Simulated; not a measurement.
# How long does HSE06 take for AlSi46C48?

The system is a supercell of composition AlSi46C48. A run at the HSE06 level (95 atoms, 1×1×1 shifted k mesh) took 15 min, on 7 threads of an Arm Neoverse V2.

Starting cell: 95 atoms, edges of 9.234, 10.663 and 10.076 Å, angles of 90°, 10.44 Å³ per atom. Relaxation of the atoms, run with an electronic-structure code. Further output: populations. Settings: plane waves to 420 eV with PAW; a 1×1×1 shifted k mesh; spin-polarised; symmetry off. PBEsol took 3.2 min on 7 threads of an Arm Neoverse V2. Result: gap 0.30 eV, net moment 1.00 μB.

Cell: 95 atoms, edges of 9.234, 10.663 and 10.076 Å, angles of 90°, 10.44 Å³ per atom. Its atoms' positions may differ from those above. Single point with forces, populations and analysis of states, run with an electronic-structure code. Settings: plane waves to 420 eV with PAW; a 1×1×1 shifted k mesh; spin-polarised; symmetry off. HSE06 took 15 min on 7 threads of an Arm Neoverse V2. Result: largest force 0.428 eV/Å.

At one k point in this cell, the results of HSE06 may be off.

Times are wall-clock times, each measured once on a host shared with other jobs, which makes it rough. The program was a development build of December 2026, and later builds may differ in speed. With spin, its times can include a search for a lower state. Gaps lie between the cell's highest filled and lowest empty level on the k mesh. Some runs may not have reached the lowest state. The results hold for the settings shown, and need not be converged.
